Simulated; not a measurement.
# CH3AlO2S at 11 levels of theory: results, times and hardware

CH3AlO2S (SMILES O=[C](S)[AlH][OH]) has 8 atoms, and is taken here as neutral and with spin multiplicity 1. A run at the CCSD(T)/def2-TZVPP level (219 basis functions) finished in 2.2 min, on 2 threads of an Arm Neoverse V1. Every run below took under five minutes.

Neighbour distances include: C–S 1.81 Å, Al–O 1.69 Å, Al–C 2.01 Å, C–O 1.20 Å. Single points, run with an electronic-structure code. Each run used 2 threads of an Arm Neoverse V1.

| Method | Basis | Energy (hartree) | Correlation energy (hartree) | HOMO–LUMO gap (eV) | Dipole (D) | Wall time | Notes |
| --- | --- | --- | --- | --- | --- | --- | --- |
| LDA | def2-TZVPP (219 functions) | −827.27937 | – | 2.67 | – | 1.8 s |  |
| revPBE-D4 | def2-TZVPP (219 functions) | −830.96788 | – | 2.77 | – | 3.0 s |  |
| B97M-V | def2-TZVPP (219 functions) | −830.92713 | – | 3.20 | – | 12 s |  |
| r²SCAN-D4 | def2-TZVPP (219 functions) | −830.98397 | – | 3.12 | 2.62 | 7.0 s | also forces |
| HSE06-D4 | def2-TZVPP (219 functions) | −830.65004 | – | 4.14 | – | 4.8 s |  |
| PBE0-D4 | def2-TZVPP (219 functions) | −830.67224 | – | 4.91 | – | 4.0 s |  |
| r²SCANh-D4 | def2-TZVPP (219 functions) | −830.96562 | – | 3.94 | – | 7.5 s |  |
| B2PLYP | def2-TZVPP (219 functions) | −830.76089 | – | – | – | 8.0 s | 13 frozen orbitals |
| MP2 | def2-QZVPP (401 functions) | −829.91100 | −0.94781 | – | – | 26 s | 13 frozen orbitals |
| RPA@PBE | def2-TZVPP (219 functions) | −830.26776 | −1.40298 | – | – | 10 s | 13 frozen orbitals |
| CCSD(T) | def2-TZVPP (219 functions) | −829.88017 | −0.94463 | – | – | 2.2 min | 13 frozen orbitals |

On like hardware and at like settings, B2PLYP/def2-TZVPP took about 4.5 times as long as LDA/def2-TZVPP, RPA@PBE/def2-TZVPP about 5.6 times and CCSD(T)/def2-TZVPP about 73 times. No ratio to LDA/def2-TZVPP is drawn for r²SCAN-D4/def2-TZVPP or MP2/def2-QZVPP, since the runs differ in settings.

The CCSD(T)/def2-TZVPP run was launched with `dft run in.yaml --threads 2 --pin off --events-out ev --progress --plain --max-ram 4352MiB`.

Times are wall-clock times, each measured once on a host shared with other jobs, which makes it rough. The times of the program are those of a development build of December 2026. Unless noted, its times include a search for a lower state from other starts. Results belong to these settings; their convergence is not shown here.
